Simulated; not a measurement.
# Timings for Si2H4O2F2: HF and r²SCAN

Si2H4O2F2 has 10 atoms, and is taken here as neutral and with spin multiplicity 1. A run at the r²SCAN-D4/def2-SVP level (112 basis functions) finished in 1.1 s, on 2 threads of an Intel Xeon 6975P-C (Granite Rapids). Every run below took under ten seconds.

Neighbour distances: Si–F 1.62 to 1.66 Å, Si–O 1.60 to 1.61 Å, Si–H 1.44 to 1.48 Å, O–H 0.95 to 0.96 Å. No bond of normal length joins SiHF and SiH3O2F, which come within 2.01 Å. Single points, computed with an electronic-structure code. Each run used 2 threads of an Intel Xeon 6975P-C (Granite Rapids).
- r²SCAN-D4 (def2-SVP, 112 functions; no search from other starts): 1.1 s; energy −930.99603 hartree
- HF (STO-3G, 42 functions): 0.14 s; energy −917.28419 hartree

No ratio is drawn from the two times, since the runs differ in settings.

The r²SCAN-D4/def2-SVP run was launched with `dft run input.yaml --threads 2 --pin off --max-ram 4350MiB --events-out events.jsonl --progress --plain --runs-dir runs`.

Times are wall-clock times, each measured once on a shared host, where other jobs can slow it. The program was a development build of December 2026, and later builds may differ in speed. Unless noted, its times include a search for a lower state from other starts. Results belong to these settings; their convergence is not shown here.
